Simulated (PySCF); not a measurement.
# C3HF4 at 8 levels of theory: results, times and hardware

C3HF4 has 8 atoms, and is taken here with a charge of +1 and with spin multiplicity 1. A run at the CCSD(T)/def2-SVP level (103 basis functions) finished in 2.4 min in PySCF, on 1 thread of an Intel Xeon Platinum 8488C (Sapphire Rapids).

Neighbour distances: C–F 1.29 to 1.36 Å, C–C 1.31 to 1.49 Å, C–H 1.10 Å. Single points, computed with PySCF 2.14.0. Each run used 1 thread of an Intel Xeon Platinum 8488C (Sapphire Rapids).

| Method | Basis | Energy (hartree) | Correlation energy (hartree) | HOMO–LUMO gap (eV) | Wall time | Notes |
| --- | --- | --- | --- | --- | --- | --- |
| M06-L | def2-SVP (103 functions) | −513.27726 | – | 0.02 | 89 s |  |
| r²SCAN | def2-SVP (103 functions) | −513.10848 | – | 0.02 | 84 s |  |
| HF | 3-21G (65 functions) | −508.59837 | – | 10.21 | 1.0 s |  |
| B3LYP | def2-SVP (103 functions) | −513.33693 | – | 1.56 | 31 s |  |
| PBE0 | def2-SVP (103 functions) | −512.82719 | – | 2.03 | 28 s |  |
| ωB97X | def2-SVP (103 functions) | −513.21766 | – | 7.00 | 47 s |  |
| B2PLYP | def2-SVP (103 functions) | −512.92457 | – | – | 36 s | 7 frozen orbitals |
| CCSD(T) | def2-SVP (103 functions) | −512.13681 | −1.16483 | – | 2.4 min | 7 frozen orbitals |

At the same numerical settings on the same kind of machine, PBE0/def2-SVP took about 0.32 times as long as M06-L/def2-SVP, B2PLYP/def2-SVP about 0.41 times and CCSD(T)/def2-SVP about 1.6 times. A ratio under one can come from fewer iterations or a quieter host.

The CCSD(T)/def2-SVP run was launched with `OMP_NUM_THREADS=1 python calc.py`.

Times are wall-clock times, each measured once on a host shared with other jobs, which makes it rough. The results hold for the settings shown, and need not be converged.
